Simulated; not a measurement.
# C2H8NSb: results and run times by method

C2H8NSb has 12 atoms, and is taken here with a charge of −1 and with spin multiplicity 2. A run at the PBE0-D4/def2-TZVPD level (239 basis functions) finished in 3.4 s, on 4 threads of an AMD EPYC 9R45 (Zen 5), building on an earlier run. Every run below took under ten seconds.

Neighbour distances: Sb–N 2.07 Å, C–N 1.45 Å, Sb–H 1.72 to 1.74 Å, C–H 1.10 to 1.11 Å. Single points, computed with an electronic-structure code. Settings: def2-TZVPD (239 functions); unrestricted; no search from other starts; core potential; started from an earlier run. Each one ran with 4 threads of an AMD EPYC 9R45 (Zen 5).

| Method | Energy (hartree) | Wall time |
| --- | --- | --- |
| PBE-D4 | −375.84842 | 2.4 s |
| r²SCAN-D4 | −376.03593 | 3.8 s |
| PBE0-D4 | −375.87153 | 3.4 s |

No ratio to PBE-D4 is drawn for r²SCAN-D4 or PBE0-D4, because of a start from an earlier run. The highest filled level lies above zero in at least one run, where the extra charge is then held only by the finite basis.

The PBE0-D4 run was launched with `dft run in.yaml --threads 4 --pin off --events-out ev --progress --plain --max-ram 3916MiB`.

Each time is the wall time of a single run on a shared host, where other jobs can slow it. The times of the program are those of a development build of December 2026. The results hold for the settings shown, and need not be converged.
